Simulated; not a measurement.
How long does r²SCAN take for Th2CrN3?

The system is a crystal of composition Th2CrN3. A relaxation at fixed volume at the r²SCAN level (6 atoms, 10×10×10 k mesh) took 3.3 min, on 8 threads of an Arm Neoverse V1, building on an earlier run.

Starting cell: 6 atoms, space group Immm, edges of 6.939 Å, angles of 150.2°, 148.1° and 44.2°, 14.56 Å³ per atom. Relaxations at fixed volume, computed with an electronic-structure code. Further output: populations. Settings: a 10×10×10 k mesh; spin-polarised; started from an earlier run. Each run used 8 threads of an Arm Neoverse V1.

Method  Basis        Gap (eV)  Net moment (μB)  Wall time
revPBE  PAW, 420 eV  none      2.16             41 s
r²SCAN  PAW, 500 eV  none      2.82             3.3 min

No cost ratio is given, since the runs differ in settings.

The r²SCAN run was launched with:
    dft run input.yaml --threads 8 --pin off --max-ram 12288MiB --backend cpu --events-out ev --progress --plain --runs-dir out

Times are wall-clock times, each measured once on a shared host, where other jobs can slow it. The times of the program are those of a development build of December 2026. With spin, its times can include a search for a lower state. The results hold for the settings shown, and need not be converged.
